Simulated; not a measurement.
# What HF and r²SCAN cost for C6H7BO2

C6H7BO2 (SMILES C=C1COB(C#CC)O1) has 16 atoms, and is taken here as neutral and with spin multiplicity 1. A run at the r²SCAN-D4/def2-SVP level (161 basis functions) needed 1.8 s, on 2 threads of an Intel Xeon 6975P-C (Granite Rapids). Every run below took under ten seconds.

Neighbour distances include: C–O 1.36 to 1.41 Å, B–O 1.37 to 1.38 Å, C–C 1.21 to 1.52 Å, B–C 1.51 Å. Single points, run with an electronic-structure code. Each one ran with 2 threads of an Intel Xeon 6975P-C (Granite Rapids).

| Method | Basis | Energy (hartree) | HOMO–LUMO gap (eV) | Wall time | Notes |
| --- | --- | --- | --- | --- | --- |
| r²SCAN-D4 | def2-SVP (161 functions) | −407.64113 | 4.62 | 1.8 s | no search from other starts |
| HF | STO-3G (52 functions) | −400.61255 | – | 0.26 s |  |

No cost ratio is given, since the runs differ in settings.

The r²SCAN-D4/def2-SVP run was launched with `dft run input.yaml --threads 2 --pin off --max-ram 5220MiB --events-out events.jsonl --progress --plain --runs-dir runs`.

Times are wall-clock times, each measured once on a host shared with other jobs, which makes it rough. The program was a development build of December 2026, and later builds may differ in speed. Unless noted, its times include a search for a lower state from other starts. Results belong to these settings; their convergence is not shown here.
